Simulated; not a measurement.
How long does CCSD(T) take for C2H5B2ClO?

C2H5B2ClO has 11 atoms, and is taken here as neutral and with spin multiplicity 1. A run at the CCSD(T)/def2-TZVPP level (267 basis functions) finished in 55 s, on 4 threads of an Intel Xeon 6975P-C (Granite Rapids). Every run below took under a minute.

Neighbour distances include: B–Cl 1.87 to 1.96 Å, C–O 1.36 Å, C–C 1.48 Å, B–C 1.48 to 1.77 Å. Single points, computed with an electronic-structure code. Each one ran with 4 threads of an Intel Xeon 6975P-C (Granite Rapids).

Method      Basis                       Energy (hartree)  Correlation energy (hartree)  HOMO–LUMO gap (eV)  Dipole (D)  Wall time  Notes
LDA         def2-TZVPP (267 functions)  −661.12329        –                             4.52                –           0.85 s
BLYP-D4     def2-TZVPP (267 functions)  −664.35947        –                             4.58                –           1.4 s
B97M-V      def2-TZVPP (267 functions)  −664.31594        –                             5.12                –           4.6 s
r²SCAN-D4   def2-TZVPP (267 functions)  −664.28471        –                             5.02                0.64        2.6 s      also forces
HSE06-D4    def2-TZVPP (267 functions)  −664.02283        –                             5.87                –           2.1 s
PBE0-D4     def2-TZVPP (267 functions)  −664.04276        –                             6.64                –           2.0 s
r²SCAN0-D4  def2-TZVPP (267 functions)  −664.26030        –                             6.92                –           2.7 s
B2PLYP      def2-TZVPP (267 functions)  −664.11972        –                             –                   –           3.5 s      10 frozen orbitals
MP2         def2-QZVPP (505 functions)  −663.50588        −1.04937                      –                   –           15 s       10 frozen orbitals
RPA@PBE     def2-TZVPP (267 functions)  −663.94919        −1.57514                      –                   –           3.3 s      10 frozen orbitals
CCSD(T)     def2-TZVPP (267 functions)  −663.49637        −1.06171                      –                   –           55 s       10 frozen orbitals

On like hardware and at like settings, B2PLYP/def2-TZVPP took about 2.4 times as long as BLYP-D4/def2-TZVPP, RPA@PBE/def2-TZVPP about 2.3 times and CCSD(T)/def2-TZVPP about 38 times. No ratio to BLYP-D4/def2-TZVPP is drawn for r²SCAN-D4/def2-TZVPP or MP2/def2-QZVPP, since the runs differ in settings.

The CCSD(T)/def2-TZVPP run was launched with:
    dft run in.yaml --threads 4 --pin off --events-out ev --progress --plain --max-ram 10444MiB

Each time is the wall time of a single run on a host shared with other jobs, which makes it rough. The times of the program are those of a development build of December 2026. Unless noted, its times include a search for a lower state from other starts. Results belong to these settings; their convergence is not shown here.
